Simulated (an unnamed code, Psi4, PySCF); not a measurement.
# CH3F2In: results and run times by method

CH3F2In (SMILES [CH3][In]([F])[F]) has 7 atoms, and is taken here as neutral and with spin multiplicity 1. A run at the CCSD(T)/def2-TZVPP level (185 basis functions) finished in 54 s in the unnamed code, on 4 threads of an Arm Neoverse V1.

Neighbour distances: In–F 1.94 Å, In–C 2.12 Å, C–H 1.09 Å. Single points, run with the unnamed code. Settings: core potential. Each one ran with 4 threads of an Arm Neoverse V1.

| Method | Basis | Energy (hartree) | Correlation energy (hartree) | HOMO–LUMO gap (eV) | Dipole (D) | Wall time | Notes |
| --- | --- | --- | --- | --- | --- | --- | --- |
| BLYP-D4 | def2-TZVPP (185 functions) | −429.83554 | – | 5.05 | – | 1.1 s |  |
| revPBE-D4 | def2-TZVPP (185 functions) | −429.88473 | – | 5.18 | – | 1.1 s |  |
| B97M-V | def2-TZVPP (185 functions) | −429.83261 | – | 5.61 | – | 4.5 s |  |
| r²SCAN-D4 | def2-TZVPP (185 functions) | −429.86962 | – | 5.76 | 4.56 | 2.9 s | also forces |
| BHLYP-D4 | def2-TZVPP (185 functions) | −429.72776 | – | 9.60 | – | 2.1 s |  |
| HSE06-D4 | def2-TZVPP (185 functions) | −429.65180 | – | 6.77 | – | 1.8 s |  |
| PBE0-D4 | def2-TZVPP (185 functions) | −429.66390 | – | 7.55 | – | 1.6 s |  |
| PBE-QIDH | def2-TZVPP (185 functions) | −429.42903 | – | – | – | 3.0 s | 7 frozen orbitals |
| MP2 | def2-QZVPP (343 functions) | −429.10021 | −1.21811 | – | – | 8.0 s | 7 frozen orbitals |
| RPA@PBE | def2-TZVPP (185 functions) | −429.25157 | −1.44916 | – | – | 3.8 s | 7 frozen orbitals |
| CCSD(T) | def2-TZVPP (185 functions) | −428.87047 | −1.00217 | – | – | 54 s | 7 frozen orbitals |

With matching settings and hardware, PBE-QIDH/def2-TZVPP took about 2.6 times as long as BLYP-D4/def2-TZVPP, RPA@PBE/def2-TZVPP about 3.3 times and CCSD(T)/def2-TZVPP about 47 times. No ratio to BLYP-D4/def2-TZVPP is drawn for r²SCAN-D4/def2-TZVPP or MP2/def2-QZVPP, since the runs differ in settings.

Neighbour distances: In–F 1.94 Å, In–C 2.12 Å, C–H 1.09 Å. Single points, run with PySCF 2.14.0. Settings: def2-TZVPP (185 functions); density fitting; core potential. Each one ran with 2 threads of an Intel Xeon Platinum 8259CL (Cascade Lake).

| Method | Energy (hartree) | Correlation energy (hartree) | HOMO–LUMO gap (eV) | Dipole (D) | Notes |
| --- | --- | --- | --- | --- | --- |
| PBE-D4 | −429.66465 | – | 5.15 | 4.45 |  |
| r²SCAN-D4 | −429.86975 | – | 5.76 | 4.56 |  |
| PBE0-D4 | −429.66397 | – | 7.54 | 4.62 |  |
| B2PLYP | −429.54907 | – | – | – | 7 frozen orbitals |
| MP2 | −428.83570 | −0.96751 | – | – | 7 frozen orbitals |
| CCSD(T) | −428.87046 | −1.00227 | – | – | 7 frozen orbitals |

MP2 gives 97 % of the correlation energy of CCSD(T).

Neighbour distances: In–F 1.94 Å, In–C 2.12 Å, C–H 1.09 Å. Single points, run with Psi4 1.11. Settings: density fitting; core potential. Hardware for each run: 2 threads of an Intel Xeon Platinum 8259CL (Cascade Lake).

| Method | Basis | Energy (hartree) | Correlation energy (hartree) | HOMO–LUMO gap (eV) | Dipole (D) | Notes |
| --- | --- | --- | --- | --- | --- | --- |
| PBE-D4 | def2-TZVPP (185 functions) | −429.66462 | – | 5.15 | 4.43 |  |
| r²SCAN-D4 | def2-TZVPP (185 functions) | −429.86991 | – | 5.76 | 4.55 |  |
| B3LYP-D4 | def2-TZVPP (185 functions) | −429.98118 | – | 6.95 | 4.63 |  |
| MP2 | def2-QZVPP (343 functions) | −429.09983 | −1.21787 | – | – | 7 frozen orbitals; density fitting for correlation |
| CCSD(T) | def2-TZVPP (185 functions) | −428.87082 | −1.00263 | – | – | 7 frozen orbitals; density fitting for correlation |

No ratio to PBE-D4/def2-TZVPP is drawn for the higher levels, since the runs differ in settings.

The CCSD(T)/def2-TZVPP (unnamed code) run was launched with `dft run in.yaml --threads 4 --pin off --events-out ev --progress --plain --max-ram 10444MiB`.

Times are wall-clock times, each measured once on a host shared with other jobs, which makes it rough. The unnamed code was a development build of December 2026, and later builds may differ in speed. Unless noted, its times include a search for a lower state from other starts. The results hold for the settings shown, and need not be converged.
